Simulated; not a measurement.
Timings for C12H16O32Ti6: PBE, PBE0 and more

C12H16O32Ti6 has 66 atoms, and is taken here with a charge of +1 and with spin multiplicity 2. A run at the PBE0-D4/def2-SVP level (882 basis functions) took 31 s, on one NVIDIA H100 GPU and 11 threads of an AMD EPYC 7R13 (Zen 3). Every run below took under a minute.

Neighbour distances include: Ti–Ti 3.32 Å, Ti–O 1.95 to 2.13 Å, C–O 1.27 Å, O–H 0.97 Å. Single points, computed with an electronic-structure code. Settings: def2-SVP (882 functions); unrestricted; no search from other starts; density fitting. Each run used one NVIDIA H100 GPU and 11 threads of an AMD EPYC 7R13 (Zen 3).

Method   Energy (hartree)  Wall time  Notes
BLYP-D4  −7969.55228       14 s       started from an earlier run
PBE-D4   −7965.46168       12 s       started from an earlier run
PBE0-D4  −7965.28817       31 s

No ratio to PBE-D4 is drawn for PBE0-D4, since the runs differ in settings.

The PBE0-D4 run was launched with:
    dft run in.yaml --threads 11 --pin off --events-out ev --progress --plain --max-ram 174080MiB --backend cuda --devices 0, --max-vram 75GiB

Times are wall-clock times, each measured once on a host shared with other jobs, which makes it rough. The times of the program are those of a development build of December 2026. The results hold for the settings shown, and need not be converged.
